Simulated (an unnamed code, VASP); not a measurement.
# Timings for LaBiS2O: PBE, HSE06 and more

The system is a crystal of composition LaBiS2O. A run at the HSE06 level (10 atoms, 4×4×2 k mesh) finished in 2.6 min in the unnamed code, on 4 threads of an Arm Neoverse V2.

Cell: 10 atoms, space group P4/nmm, edges of 4.031, 4.031 and 13.974 Å, angles of 90°, 22.71 Å³ per atom. Single points with forces, stress and bands on a path, computed with the unnamed code. Settings: no spin polarisation. Hardware for each run: 4 threads of an Arm Neoverse V2.

| Method | Basis | k mesh | Gap (eV) | Pressure (GPa) | Largest force (eV/Å) | Wall time | Notes |
| --- | --- | --- | --- | --- | --- | --- | --- |
| PBE | PAW, 420 eV | 6×6×2 | 0.90 | 2.0 | 0.171 | 11 s | also fields on a grid |
| r²SCAN | PAW, 500 eV | 6×6×2 | 1.11 | 1.0 | 0.040 | 9.6 s |  |
| HSE06 | PAW, 420 eV | 4×4×2 | 1.33 | 0.2 | 0.262 | 2.6 min |  |
| PBE0 | PAW, 420 eV | 4×4×2 | 1.95 | 0.2 | 0.245 | 2.5 min |  |

No ratio to PBE is drawn for r²SCAN, HSE06 or PBE0, since the runs differ in settings.

Starting cell: 10 atoms, space group P4/nmm, edges of 4.003, 4.003 and 13.928 Å, angles of 90°, 22.31 Å³ per atom. Relaxation of cell and atoms, run with VASP 6.6.1. Settings: plane waves to 600 eV with PAW (Bi_d, La, O, S); a 6×6×2 k mesh; no spin polarisation. r²SCAN result: relaxed volume 23.05 Å³/atom, gap 1.12 eV.

The HSE06 run was launched with `dft run input.yaml --threads 4 --pin off --max-ram 7372MiB --backend cpu --events-out ev --progress --plain --runs-dir out`.

Times are wall-clock times, each measured once on a host shared with other jobs, which makes it rough. The unnamed code was a development build of December 2026, and later builds may differ in speed. Gaps are read on the k mesh, which can miss the band edges. The results hold for the settings shown, and need not be converged.
